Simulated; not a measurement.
# How long does CCSD(T) take for SiH5S2?

SiH5S2 has 8 atoms, and is taken here with a charge of +1 and with spin multiplicity 1. A run at the CCSD(T)/def2-TZVPP level (196 basis functions) took 33 s, on 2 threads of an Arm Neoverse V2. Every run below took under a minute.

Neighbour distances: Si–S 2.00 Å, S–H 1.34 to 1.45 Å, Si–H 1.47 Å. No bond of normal length joins SiH3S and H2S, which come within 2.01 Å. Single points, computed with an electronic-structure code. Settings: def2-TZVPP (196 functions). Each one ran with 2 threads of an Arm Neoverse V2.

| Method | Energy (hartree) | Correlation energy (hartree) | HOMO–LUMO gap (eV) | Wall time | Notes |
| --- | --- | --- | --- | --- | --- |
| PBE-D4 | −1088.14551 | – | – | 1.8 s |  |
| r²SCAN-D4 | −1088.55355 | – | – | 3.4 s |  |
| B3LYP-D4 | −1088.70734 | – | – | 2.2 s |  |
| PBE0-D4 | −1088.23597 | – | 4.27 | 2.5 s |  |
| ωB97M-V | −1088.55237 | – | – | 7.5 s |  |
| CCSD(T) | −1087.23778 | −0.56229 | – | 33 s | 15 frozen orbitals |

With matching settings and hardware, r²SCAN-D4 took about 1.9 times as long as PBE-D4, ωB97M-V about 4.2 times and CCSD(T) about 18 times.

The CCSD(T) run was launched with `dft run in.yaml --threads 2 --pin off --events-out ev --progress --plain --max-ram 4352MiB`.

Each time is the wall time of a single run on a host shared with other jobs, which makes it rough. The times of the program are those of a development build of December 2026. Unless noted, its times include a search for a lower state from other starts. The results hold for the settings shown, and need not be converged.
